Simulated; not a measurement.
# C2HGeNa: results and run times by method

C2HGeNa (SMILES [C]1[C]2[GeH][Na]12) has 5 atoms, and is taken here as neutral and with spin multiplicity 3, which need not be its ground state. A run at the r²SCAN-D4/def2-SVP level (80 basis functions) took 10 s, on 1 thread of an Intel Xeon at 2.5 GHz (Skylake/Cascade Lake). Every run below took under a minute.

Neighbour distances include: Na–Ge 2.90 Å, Ge–C 1.97 Å, Na–C 2.42 to 2.50 Å, C–C 1.21 Å. Single points, computed with an electronic-structure code. Settings: unrestricted. Each run used 1 thread of an Intel Xeon at 2.5 GHz (Skylake/Cascade Lake).
- r²SCAN-D4 (def2-SVP, 80 functions; no search from other starts): 10 s; energy −2315.48407 hartree
- HF (STO-3G, 38 functions): 6.9 s; energy −2286.78561 hartree

No cost ratio is given, since the runs differ in settings. ⟨S²⟩ of the unrestricted determinant reaches 2.42, against 2.00 for a pure spin state. A busy host probably lengthened the run of HF/STO-3G.

The r²SCAN-D4/def2-SVP run was launched with `dft run input.yaml --threads 1 --pin off --max-ram 2610MiB --events-out events.jsonl --progress --plain --runs-dir runs`.

Each time is the wall time of a single run on a host shared with other jobs, which makes it rough. The times of the program are those of a development build of December 2026. Unless noted, its times include a search for a lower state from other starts. Results belong to these settings; their convergence is not shown here.
